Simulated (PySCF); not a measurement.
# Timings for SiP2H6Cl4: ωB97X-D and PBE0

SiP2H6Cl4 has 13 atoms, and is taken here as neutral and with spin multiplicity 1. An NMR calculation at the PBE0/pcSseg-1 level (198 basis functions) finished in 41 s in PySCF, on 1 thread of an Arm Neoverse V1.

Neighbour distances: Si–Cl 2.16 to 2.19 Å, Si–P 2.37 Å, P–H 1.41 to 1.42 Å. NMR calculations, computed with PySCF 2.14.0 (with in-house routines). Settings: pcSseg-1 (198 functions); density fitting. Each run used 1 thread of an Arm Neoverse V1.
- PBE0 (also field gradients and fields on a grid): 41 s; mean H shielding 26.66 ppm, HOMO–LUMO gap 6.17 eV
- ωB97X-D: 44 s; mean H shielding 26.86 ppm, HOMO–LUMO gap 9.77 eV

No ratio is drawn from the two times, since the runs differ in settings.

Each time is the wall time of a single run on a shared host, where other jobs can slow it. Results belong to these settings; their convergence is not shown here.
